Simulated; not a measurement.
# What r²SCAN and HSE06 cost for VSi95C96

The system is a supercell of composition VSi95C96 with a charge of +1 per cell. A run at the HSE06 level (192 atoms, 1×1×1 shifted k mesh) needed 84 s, on one NVIDIA GB200 GPU and 8 threads of an Arm Neoverse V2. Every run below took under five minutes.

Cell: 192 atoms, edges of 12.312, 15.994 and 10.076 Å, angles of 90°, 10.33 Å³ per atom. Single point with forces, populations and analysis of states, run with an electronic-structure code. Settings: plane waves to 420 eV with PAW; a 1×1×1 shifted k mesh; no spin polarisation; symmetry off. HSE06 took 84 s on one NVIDIA GB200 GPU and 8 threads of an Arm Neoverse V2. Result: gap 2.41 eV, largest force 0.140 eV/Å.

Cell: 192 atoms, edges of 12.312, 15.994 and 10.076 Å, angles of 90°, 10.33 Å³ per atom. Its atoms' positions may differ from those above. Single point with forces, populations and analysis of states, run with an electronic-structure code. Settings: plane waves to 500 eV with PAW; a 1×1×1 shifted k mesh; spin-polarised; symmetry off. r²SCAN took 20 s on one NVIDIA H100 GPU and 11 threads of an AMD EPYC 7R13 (Zen 3). Result: gap 1.54 eV, largest force 0.172 eV/Å.

The HSE06 run was launched with `dft run in.yaml --threads 8 --pin off --max-ram 118750MiB --runs-dir r --events-out ev --progress --plain --backend cuda --devices 0, --max-vram 170GiB`.

Each time is the wall time of a single run on a shared host, where other jobs can slow it. Other jobs may have used the GPU too. The program was a development build of December 2026, and later builds may differ in speed. With spin, its times can include a search for a lower state. Gaps lie between the cell's highest filled and lowest empty level on the k mesh. Some runs may not have reached the lowest state. Results belong to these settings; their convergence is not shown here.
